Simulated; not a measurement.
# What HF and r²SCAN cost for C4H4F

C4H4F (SMILES FC1=CC[CH-]1) has 9 atoms, and is taken here with a charge of −1 and with spin multiplicity 1. A run at the r²SCAN-D4/def2-SVPD level (135 basis functions) took 3.3 s, on 2 threads of an Intel Xeon at 2.5 GHz (Skylake/Cascade Lake).

Neighbour distances: C–F 1.40 Å, C–C 1.39 to 1.53 Å, C–H 1.09 to 1.10 Å. Single points, run with an electronic-structure code. Each one ran with 2 threads of an Intel Xeon at 2.5 GHz (Skylake/Cascade Lake).
- r²SCAN-D4 (def2-SVPD, 135 functions; no search from other starts): 3.3 s; energy −254.26338 hartree
- HF (STO-3G, 29 functions): 0.26 s; energy −249.67557 hartree

No ratio is drawn from the two times, since the runs differ in settings.

The r²SCAN-D4/def2-SVPD run was launched with `dft run input.yaml --threads 2 --pin off --max-ram 4350MiB --events-out events.jsonl --progress --plain --runs-dir runs`.

Each time is the wall time of a single run on a host shared with other jobs, which makes it rough. The program was a development build of December 2026, and later builds may differ in speed. Unless noted, its times include a search for a lower state from other starts. Results belong to these settings; their convergence is not shown here.
